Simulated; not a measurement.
# The cost of calculations on C7H4ClO2Rh

C7H4ClO2Rh has 15 atoms, and is taken here as neutral and with spin multiplicity 3, which need not be its ground state. A run at the MP2/def2-SVP level (195 basis functions) took 12 s, on 4 threads of an Arm Neoverse V1, building on an earlier run. Every run below took under five minutes.

Neighbour distances include: Rh–C 1.89 to 2.61 Å, C–Cl 1.72 Å, C–O 1.16 Å, C–C 1.41 to 1.45 Å. Single points, run with an electronic-structure code. Settings: unrestricted; no search from other starts; started from an earlier run. Hardware for each run: 4 threads of an Arm Neoverse V1.

| Method | Basis | Energy (hartree) | Correlation energy (hartree) | Wall time | Notes |
| --- | --- | --- | --- | --- | --- |
| PBE-D4 | def2-TZVP (380 functions) | −989.94917 | – | 16 s | core potential |
| B97M-V | def2-TZVP (380 functions) | −990.40279 | – | 65 s | core potential |
| r²SCAN-D4 | def2-TZVP (380 functions) | −990.36885 | – | 36 s | core potential |
| HF | STO-3G (85 functions) | −5506.13598 | – | 7.5 s |  |
| BHLYP-D4 | def2-TZVP (380 functions) | −990.18329 | – | 64 s | core potential |
| PBE0-D4 | def2-TZVP (380 functions) | −989.92724 | – | 43 s | core potential |
| MP2 | def2-SVP (195 functions) | −987.65398 | −1.82439 | 12 s | 14 frozen orbitals; core potential |

No ratio to PBE-D4/def2-TZVP is drawn for the higher levels, because of different settings or a start from an earlier run. ⟨S²⟩ of the unrestricted determinant reaches 2.69, against 2.00 for a pure spin state.

The MP2/def2-SVP run was launched with `dft run in.yaml --threads 4 --pin off --events-out ev --progress --plain --max-ram 9574MiB`.

Times are wall-clock times, each measured once on a host shared with other jobs, which makes it rough. The program was a development build of December 2026, and later builds may differ in speed. Results belong to these settings; their convergence is not shown here.
